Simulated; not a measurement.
# CH2BrF3Si: results and run times by method

CH2BrF3Si (SMILES F[Si](F)(F)CBr) has 8 atoms, and is taken here as neutral and with spin multiplicity 3, which need not be its ground state. A run at the PBE0/def2-SVPD level (170 basis functions) took 27 s, on 2 threads of an Intel Xeon Platinum 8488C (Sapphire Rapids). Every run below took under a minute.

Neighbour distances: C–Br 1.94 Å, Si–F 1.60 Å, Si–C 1.85 Å, C–H 1.10 Å. Single point, run with an electronic-structure code. Settings: def2-SVPD (170 functions); unrestricted. PBE0 took 27 s on 2 threads of an Intel Xeon Platinum 8488C (Sapphire Rapids). Result: energy −3201.10651 hartree.

Another geometry was used too. Neighbour distances: C–Br 1.96 Å, Si–F 1.58 Å, Si–C 1.88 Å, C–H 1.09 Å. Single point, computed with an electronic-structure code. Settings: def2-SVP (116 functions); unrestricted; no search from other starts. r²SCAN-D4 took 5.7 s on 2 threads of an Intel Xeon Platinum 8488C (Sapphire Rapids). Result: energy −3201.64614 hartree.

The PBE0/def2-SVPD run was launched with `dft run input.yaml --threads 2 --pin off --max-ram 4350MiB --events-out events.jsonl --progress --plain --runs-dir runs`.

Each time is the wall time of a single run on a host shared with other jobs, which makes it rough. The times of the program are those of a development build of December 2026. Unless noted, its times include a search for a lower state from other starts. Results belong to these settings; their convergence is not shown here.
